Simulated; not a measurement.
# What r²SCAN and PBE0 cost for BSiH2OF

BSiH2OF (SMILES BO[Si]F) has 6 atoms, and is taken here as neutral and with spin multiplicity 3, which need not be its ground state. A run at the PBE0/def2-TZVPD level (178 basis functions) finished in 4.8 s, on 1 thread of an Intel Xeon 6975P-C (Granite Rapids). Every run below took under ten seconds.

Neighbour distances: Si–F 1.64 Å, Si–O 1.66 Å, B–O 1.35 Å, B–H 1.21 Å. Single point, computed with an electronic-structure code. Settings: def2-TZVPD (178 functions); unrestricted. PBE0 took 4.8 s on 1 thread of an Intel Xeon 6975P-C (Granite Rapids). Result: energy −490.35872 hartree.

Another geometry was used too. Neighbour distances: Si–F 1.63 Å, Si–O 1.60 Å, B–O 1.31 Å, B–H 1.18 Å. Single point, computed with an electronic-structure code. Settings: def2-SVP (70 functions); unrestricted; no search from other starts. r²SCAN-D4 took 1.5 s on 1 thread of an Intel Xeon 6975P-C (Granite Rapids). Result: energy −490.21067 hartree.

The PBE0/def2-TZVPD run was launched with `dft run input.yaml --threads 1 --pin off --max-ram 2610MiB --events-out events.jsonl --progress --plain --runs-dir runs`.

Each time is the wall time of a single run on a host shared with other jobs, which makes it rough. The times of the program are those of a development build of December 2026. Unless noted, its times include a search for a lower state from other starts. The results hold for the settings shown, and need not be converged.
